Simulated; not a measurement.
# How long does r²SCAN take for InAlSbN?

The system is a crystal of composition InAlSbN. A relaxation of cell and atoms at the r²SCAN level (12 atoms, 4×6×6 k mesh) took 9.9 min, on 2 threads of an Intel Xeon 6975P-C (Granite Rapids).

Starting cell: 12 atoms, space group Cm, edges of 6.795, 6.756 and 6.756 Å, angles of 60°, 80.5° and 70.6°, 21.11 Å³ per atom. Relaxation of cell and atoms, computed with an electronic-structure code. Further output: fields on a grid. Settings: plane waves to 500 eV with PAW; a 4×6×6 k mesh; no spin polarisation. r²SCAN took 9.9 min on 2 threads of an Intel Xeon 6975P-C (Granite Rapids). Result: relaxed volume 21.54 Å³/atom, gap 0.20 eV.

Starting cell: 12 atoms, space group Cm, edges of 6.737, 6.737 and 6.773 Å, angles of 80.5°, 70.6° and 60°, 20.93 Å³ per atom. Relaxation of cell and atoms, computed with an electronic-structure code. Further output: fields on a grid. Settings: plane waves to 420 eV with PAW; a 6×6×6 k mesh; no spin polarisation. PBEsol took 15 min on 2 threads of an Arm Neoverse V1. Result: relaxed volume 20.49 Å³/atom, no gap.

The r²SCAN run was launched with `dft run input.yaml --threads 2 --pin off --max-ram 5120MiB --backend cpu --events-out ev --progress --plain --runs-dir out`.

Each time is the wall time of a single run on a shared host, where other jobs can slow it. The times of the program are those of a development build of December 2026. Gaps are read on the k mesh, which can miss the band edges. Results belong to these settings; their convergence is not shown here.
